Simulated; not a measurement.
# C3H2Be: results and run times by method

C3H2Be has 6 atoms, and is taken here as neutral and with spin multiplicity 3, which need not be its ground state. A run at the r²SCAN-D4/def2-SVP level (61 basis functions) finished in 4.2 s, on 1 thread of an Intel Xeon at 2.5 GHz (Skylake/Cascade Lake). Every run below took under ten seconds.

Neighbour distances: C–C 1.37 to 1.42 Å, Be–C 1.66 to 2.01 Å, C–H 1.08 Å. Single points, computed with an electronic-structure code. Settings: unrestricted. Each one ran with 1 thread of an Intel Xeon at 2.5 GHz (Skylake/Cascade Lake).
- r²SCAN-D4 (def2-SVP, 61 functions; no search from other starts): 4.2 s; energy −129.87475 hartree
- HF (STO-3G, 22 functions): 0.50 s; energy −127.62245 hartree

No cost ratio is given, since the runs differ in settings. ⟨S²⟩ of the unrestricted determinant reaches 2.33, against 2.00 for a pure spin state.

The r²SCAN-D4/def2-SVP run was launched with `dft run input.yaml --threads 1 --pin off --max-ram 2610MiB --events-out events.jsonl --progress --plain --runs-dir runs`.

Each time is the wall time of a single run on a host shared with other jobs, which makes it rough. The times of the program are those of a development build of December 2026. Unless noted, its times include a search for a lower state from other starts. Results belong to these settings; their convergence is not shown here.
